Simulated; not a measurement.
# CH7InMgSi: results and run times by method

CH7InMgSi has 11 atoms, and is taken here as neutral and with spin multiplicity 1. A run at the r²SCAN-D4/def2-SVP level (111 basis functions) needed 2.8 s, on 2 threads of an Arm Neoverse V1. Every run below took under ten seconds.

Neighbour distances include: Mg–Si 2.50 Å, Si–C 1.93 Å, Si–H 1.50 to 1.59 Å, Mg–H 1.66 Å. No bond of normal length joins CH6MgSi, In and H, which come within 2.32 Å. Single points, computed with an electronic-structure code. Each run used 2 threads of an Arm Neoverse V1.
- r²SCAN-D4 (def2-SVP, 111 functions; no search from other starts; core potential): 2.8 s; energy −721.77084 hartree
- HF (STO-3G, 57 functions): 0.52 s; energy −6206.91836 hartree

No ratio is drawn from the two times, since the runs differ in settings.

The r²SCAN-D4/def2-SVP run was launched with `dft run input.yaml --threads 2 --pin off --max-ram 4350MiB --events-out events.jsonl --progress --plain --runs-dir runs`.

Each time is the wall time of a single run on a shared host, where other jobs can slow it. The times of the program are those of a development build of December 2026. Unless noted, its times include a search for a lower state from other starts. The results hold for the settings shown, and need not be converged.
